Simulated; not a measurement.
# Hg4S3 at 8 levels of theory: results, times and hardware

Hg4S3 has 7 atoms, and is taken here as neutral and with spin multiplicity 1. A run at the RPA@PBE/def2-TZVP level (283 basis functions) needed 22 s, on 4 threads of an Arm Neoverse V2, building on an earlier run. Every run below took under a minute.

Neighbour distances: Hg–Hg 2.83 to 3.11 Å, Hg–S 2.49 to 2.90 Å, S–S 2.01 Å. Single points, run with an electronic-structure code. Settings: def2-TZVP (283 functions); no search from other starts; core potential; started from an earlier run. Hardware for each run: 4 threads of an Arm Neoverse V2.

| Method | Energy (hartree) | Correlation energy (hartree) | HOMO–LUMO gap (eV) | Dipole (D) | Wall time | Notes |
| --- | --- | --- | --- | --- | --- | --- |
| LDA | −1803.75800 | – | 1.09 | – | 3.4 s |  |
| PBE-D4 | −1808.34875 | – | 1.13 | 2.33 | 7.5 s | also forces |
| r²SCAN-D4 | −1808.87850 | – | 1.27 | – | 16 s |  |
| HF | −1802.74952 | – | 6.58 | – | 12 s |  |
| PBE0-D4 | −1808.25665 | – | 2.41 | – | 17 s |  |
| r²SCAN0-D4 | −1808.61218 | – | 2.50 | – | 23 s |  |
| MP2 | −1805.10067 | −2.35115 | – | – | 14 s | 15 frozen orbitals |
| RPA@PBE | −1805.75412 | −3.15481 | – | – | 22 s | 15 frozen orbitals |

No ratio to PBE-D4 is drawn for the higher levels, since the runs differ in settings.

The RPA@PBE run was launched with `dft run in.yaml --threads 4 --pin off --events-out ev --progress --plain --max-ram 4787MiB`.

Each time is the wall time of a single run on a shared host, where other jobs can slow it. The program was a development build of December 2026, and later builds may differ in speed. The results hold for the settings shown, and need not be converged.
